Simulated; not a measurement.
# The cost of calculations on CHBP

CHBP (SMILES B1=C[P]1) has 4 atoms, and is taken here as neutral and with spin multiplicity 2. A run at the CCSD(T)/def2-TZVPP level (118 basis functions) took 14 s, on 1 thread of an Arm Neoverse V1. Every run below took under a minute.

Neighbour distances: C–P 1.73 Å, B–P 1.85 Å, B–C 1.45 Å, C–H 1.07 Å. Single points, run with an electronic-structure code. Settings: unrestricted. Each run used 1 thread of an Arm Neoverse V1.

| Method | Basis | Energy (hartree) | Wall time | Notes |
| --- | --- | --- | --- | --- |
| r²SCAN-D4 | def2-SVP (51 functions) | −404.56596 | 2.0 s | no search from other starts |
| HF | STO-3G (20 functions) | −399.12337 | 0.18 s |  |

No ratio is drawn from the two times, since the runs differ in settings.

Neighbour distances at the start: C–P 1.73 Å, B–P 1.85 Å, B–C 1.45 Å, C–H 1.07 Å. Geometry optimisation, computed with an electronic-structure code. Settings: def2-TZVP (105 functions); unrestricted. PBE0 took 11 s on 1 thread of an Intel Xeon 6975P-C (Granite Rapids). Result: energy −404.60313 hartree, dipole 1.26 D.

Another geometry was used too. Neighbour distances: C–P 1.72 Å, B–P 1.85 Å, B–C 1.46 Å, C–H 1.09 Å. Single point, run with an electronic-structure code. Settings: def2-TZVPP (118 functions); unrestricted. CCSD(T) (7 frozen orbitals) took 14 s on 1 thread of an Arm Neoverse V1. Result: energy −404.19908 hartree, correlation energy −0.40573 hartree.

The CCSD(T)/def2-TZVPP run was launched with `dft run input.yaml --threads 1 --pin off --max-ram 2610MiB --events-out events.jsonl --progress --plain --runs-dir runs`.

Times are wall-clock times, each measured once on a shared host, where other jobs can slow it. The times of the program are those of a development build of December 2026. Unless noted, its times include a search for a lower state from other starts. The results hold for the settings shown, and need not be converged.
